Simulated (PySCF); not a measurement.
# C27H23BO at 2 levels of theory: results, times and hardware

C27H23BO (SMILES CB(C)c1ccc(C(=CC=C2C(=O)C=Cc3ccccc32)c2ccccc2)cc1) has 52 atoms, and is taken here as neutral and with spin multiplicity 1. An NMR calculation at the PBE0/3-21G level (307 basis functions) took 63 s in PySCF, on 2 threads of an Arm Neoverse N1.

Neighbour distances: C–O 1.23 Å, C–C 1.34 to 1.48 Å, B–C 1.56 to 1.58 Å, C–H 1.08 to 1.09 Å. NMR calculations, computed with PySCF 2.14.0 (with in-house routines). Settings: density fitting. Each run used 2 threads of an Arm Neoverse N1.
- BP86 (pcSseg-1, 608 functions): 88 s; mean C shielding 51.9 ppm, mean H shielding 25.61 ppm, HOMO–LUMO gap 1.76 eV
- PBE0 (3-21G, 307 functions): 63 s; mean C shielding 95.2 ppm, mean H shielding 27.19 ppm, HOMO–LUMO gap 3.26 eV

No cost ratio is given, since the runs differ in settings.

Each time is the wall time of a single run on a host shared with other jobs, which makes it rough. Results belong to these settings; their convergence is not shown here.
